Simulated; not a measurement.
# How long does r²SCAN take for C2H10InNO?

C2H10InNO (SMILES C[NH+](C)[InH2-][OH]) has 15 atoms, and is taken here as neutral and with spin multiplicity 1. A run at the r²SCAN-D4/def2-SVP level (132 basis functions) needed 3.6 s, on 2 threads of an Arm Neoverse V1. Every run below took under ten seconds.

Neighbour distances include: In–O 1.97 Å, In–N 2.31 Å, C–N 1.45 Å, In–H 1.69 Å. Single points, computed with an electronic-structure code. Each one ran with 2 threads of an Arm Neoverse V1.
- r²SCAN-D4 (def2-SVP, 132 functions; no search from other starts; core potential): 3.6 s; energy −402.11615 hartree, HOMO–LUMO gap 5.37 eV
- HF (STO-3G, 57 functions): 0.62 s; energy −5891.10479 hartree

No cost ratio is given, since the runs differ in settings.

The r²SCAN-D4/def2-SVP run was launched with `dft run input.yaml --threads 2 --pin off --max-ram 6090MiB --events-out events.jsonl --progress --plain --runs-dir runs`.

Each time is the wall time of a single run on a shared host, where other jobs can slow it. The times of the program are those of a development build of December 2026. Unless noted, its times include a search for a lower state from other starts. Results belong to these settings; their convergence is not shown here.
